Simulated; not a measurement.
# The cost of calculations on CHF2Si

CHF2Si (SMILES [CH-]=[Si](F)F) has 5 atoms, and is taken here with a charge of −1 and with spin multiplicity 3, which need not be its ground state. A run at the PBE0/def2-TZVPD level (169 basis functions) took 23 s, on 1 thread of an Arm Neoverse V1. Every run below took under a minute.

Neighbour distances: Si–F 1.67 to 1.70 Å, Si–C 1.69 Å, C–H 1.11 Å. Single point, computed with an electronic-structure code. Settings: def2-TZVPD (169 functions); unrestricted. PBE0 took 23 s on 1 thread of an Arm Neoverse V1. Result: energy −527.61140 hartree.

Another geometry was used too. Neighbour distances: Si–F 1.66 to 1.71 Å, Si–C 1.72 Å, C–H 1.11 Å. Single point, computed with an electronic-structure code. Settings: def2-SVPD (98 functions); unrestricted; no search from other starts. r²SCAN-D4 took 6.9 s on 1 thread of an Arm Neoverse V1. Result: energy −527.45617 hartree.

The PBE0/def2-TZVPD run was launched with `dft run input.yaml --threads 1 --pin off --max-ram 2610MiB --events-out events.jsonl --progress --plain --runs-dir runs`.

Each time is the wall time of a single run on a shared host, where other jobs can slow it. The times of the program are those of a development build of December 2026. Unless noted, its times include a search for a lower state from other starts. Results belong to these settings; their convergence is not shown here.
